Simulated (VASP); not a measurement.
Timings for Ge8Br2: PBE and r²SCAN

The system is a slab of composition Ge8Br2. A relaxation of the atoms at the r²SCAN level (10 atoms, 7×7×1 k mesh) took 78 min in VASP, with 4 MPI ranks on an Intel Xeon 6975P-C (Granite Rapids).

Starting cell: 10 atoms, edges of 4.014, 4.014 and 29.331 Å, angles of 90°, 90° and 120°. Relaxation of the atoms, run with VASP 6.6.1. Settings: plane waves to 520 eV with PAW (Br, Ge_d); a 7×7×1 k mesh; no spin polarisation. r²SCAN took 78 min with 4 MPI ranks on an Intel Xeon 6975P-C (Granite Rapids). Result: gap 0.51 eV.

Another structure of this composition, at the start: 10 atoms, edges of 4.070, 4.070 and 29.481 Å, angles of 90°, 90° and 120°. Relaxation of the atoms, run with VASP 6.6.1. Settings: plane waves to 700 eV with PAW (Br, Ge_d); a 7×7×1 k mesh; no spin polarisation. PBE took 8.7 min with 4 MPI ranks on an AMD EPYC 9R14 (Zen 4). Result: no gap.

A busy host probably lengthened the run of PBE.

The r²SCAN run was launched with:
    mpirun -np 4 vasp_std > vasp.out

Each time is the wall time of a single run on a host shared with other jobs, which makes it rough. Gaps lie between the cell's highest filled and lowest empty level on the k mesh. Results belong to these settings; their convergence is not shown here.
